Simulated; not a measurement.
# C7H6N2 at 2 levels of theory: results, times and hardware

C7H6N2 (SMILES C#Cn1cncc1C=C) has 15 atoms, and is taken here as neutral and with spin multiplicity 1. A run at the r²SCAN-D4/def2-SVP level (156 basis functions) finished in 7.5 s, on 2 threads of an Intel Xeon at 2.5 GHz (Skylake/Cascade Lake). Every run below took under ten seconds.

Neighbour distances: C–N 1.30 to 1.39 Å, C–C 1.20 to 1.44 Å, C–H 1.05 to 1.08 Å. Single points, computed with an electronic-structure code. Hardware for each run: 2 threads of an Intel Xeon at 2.5 GHz (Skylake/Cascade Lake).

| Method | Basis | Energy (hartree) | HOMO–LUMO gap (eV) | Wall time | Notes |
| --- | --- | --- | --- | --- | --- |
| r²SCAN-D4 | def2-SVP (156 functions) | −379.24762 | 3.77 | 7.5 s | no search from other starts |
| HF | STO-3G (51 functions) | −372.63985 | – | 1.4 s |  |

No ratio is drawn from the two times, since the runs differ in settings.

The r²SCAN-D4/def2-SVP run was launched with `dft run input.yaml --threads 2 --pin off --max-ram 5220MiB --events-out events.jsonl --progress --plain --runs-dir runs`.

Times are wall-clock times, each measured once on a host shared with other jobs, which makes it rough. The times of the program are those of a development build of December 2026. Unless noted, its times include a search for a lower state from other starts. Results belong to these settings; their convergence is not shown here.
